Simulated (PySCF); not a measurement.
# OsH6O5 at 4 levels of theory: results, times and hardware

OsH6O5 has 12 atoms, and is taken here as neutral and with spin multiplicity 1. A run at the CAM-B3LYP level (132 basis functions) finished in 13 s in PySCF, on 4 threads of an Arm Neoverse V1, building on an earlier run. Every run below took under a minute.

Neighbour distances: Os–O 1.73 to 2.45 Å, O–H 0.96 Å. Single points with forces, run with PySCF 2.14.0. Settings: Os def2-SVP with ECP60, O def2-SVP, H def2-SVP (132 functions); density fitting; started from an earlier run. Each one ran with 4 threads of an Arm Neoverse V1.

| Method | Energy (hartree) | HOMO–LUMO gap (eV) | Wall time |
| --- | --- | --- | --- |
| PBE | −469.73181 | 0.87 | 12 s |
| revPBE | −470.03883 | 0.89 | 12 s |
| CAM-B3LYP | −469.87633 | 5.96 | 13 s |
| TPSSh | −470.02873 | 1.92 | 15 s |

No ratio to PBE is drawn for CAM-B3LYP or TPSSh, because of a start from an earlier run.

The CAM-B3LYP run was launched with `OMP_NUM_THREADS=4 python run.py`.

Each time is the wall time of a single run on a shared host, where other jobs can slow it. Results belong to these settings; their convergence is not shown here.
